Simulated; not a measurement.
# How long does r²SCAN take for CsGeI3?

The system is a crystal of composition CsGeI3. A relaxation of cell and atoms at the r²SCAN+rVV10 level (10 atoms, 4×4×4 k mesh) needed 4.6 min, on 4 threads of an Arm Neoverse N1.

Starting cell: 10 atoms, space group I4/mcm, edges of 8.263 Å, angles of 120°, 120° and 89.9°, 39.87 Å³ per atom. Relaxation of cell and atoms, computed with an electronic-structure code. Settings: plane waves to 500 eV with PAW; a 4×4×4 k mesh; no spin polarisation. r²SCAN+rVV10 took 4.6 min on 4 threads of an Arm Neoverse N1. Result: relaxed volume 40.67 Å³/atom, gap 0.46 eV.

Starting cell: 10 atoms, space group I4/mcm, edges of 8.609 Å, angles of 120.2°, 120.2° and 89.7°, 45.01 Å³ per atom. Relaxation of cell and atoms, computed with an electronic-structure code. Settings: plane waves to 420 eV with PAW; a 4×4×4 k mesh; no spin polarisation. PBEsol took 1.7 min on 4 threads of an Arm Neoverse N1. Result: relaxed volume 39.87 Å³/atom, gap 0.32 eV.

The r²SCAN+rVV10 run was launched with `dft run input.yaml --threads 4 --pin off --max-ram 4608MiB --backend cpu --events-out ev --progress --plain --runs-dir out`.

Times are wall-clock times, each measured once on a shared host, where other jobs can slow it. The program was a development build of December 2026, and later builds may differ in speed. Gaps are read on the k mesh, which can miss the band edges. Results belong to these settings; their convergence is not shown here.
